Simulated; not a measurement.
Timings for C2H8Ge: PBE, CCSD(T) and more

C2H8Ge has 11 atoms, and is taken here with a charge of +1 and with spin multiplicity 2. A run at the CCSD(T)/def2-TZVPP level (222 basis functions) needed 13 s, on one NVIDIA H100 GPU and 2 threads of an AMD EPYC 7R13 (Zen 3). Every run below took under a minute.

Neighbour distances: Ge–C 1.96 Å, C–C 1.52 Å, Ge–H 1.54 Å, C–H 1.09 Å. Single points, run with an electronic-structure code. Settings: unrestricted.

Method     Basis                       Energy (hartree)  Correlation energy (hartree)  Wall time  Hardware                                            Notes
PBE-D4     def2-TZVPP (222 functions)  −2157.23947       –                             12 s       2 threads, AMD EPYC 7R13 (Zen 3)
r²SCAN-D4  def2-TZVPP (222 functions)  −2157.61176       –                             21 s       2 threads, AMD EPYC 7R13 (Zen 3)
B3LYP-D4   def2-TZVPP (222 functions)  −2157.73506       –                             11 s       2 threads, AMD EPYC 7R13 (Zen 3)
PBE0-D4    def2-TZVPP (222 functions)  −2157.30803       –                             13 s       2 threads, AMD EPYC 7R13 (Zen 3)
ωB97M-V    def2-TZVPP (222 functions)  −2157.48217       –                             29 s       2 threads, AMD EPYC 7R13 (Zen 3)
B2PLYP     def2-TZVPP (222 functions)  −2157.21265       –                             21 s       2 threads, AMD EPYC 7R13 (Zen 3)                    11 frozen orbitals
MP2        def2-QZVPP (443 functions)  −2156.34740       −0.87396                      13 s       1 × NVIDIA H100 + 2 threads, AMD EPYC 7R13 (Zen 3)  11 frozen orbitals
CCSD(T)    def2-TZVPP (222 functions)  −2156.08409       −0.65778                      13 s       1 × NVIDIA H100 + 2 threads, AMD EPYC 7R13 (Zen 3)  11 frozen orbitals

No ratio to PBE-D4/def2-TZVPP is drawn for the higher levels, because of different hardware or settings or searches for a lower state.

The CCSD(T)/def2-TZVPP run was launched with:
    dft run in.yaml --threads 2 --pin off --events-out ev --progress --plain --max-ram 20480MiB --backend cuda --devices 0, --max-vram 18GiB

Times are wall-clock times, each measured once on a shared host, where other jobs can slow it. Other jobs may have used the GPU too. The program was a development build of December 2026, and later builds may differ in speed. Unless noted, its times include a search for a lower state from other starts. The results hold for the settings shown, and need not be converged.
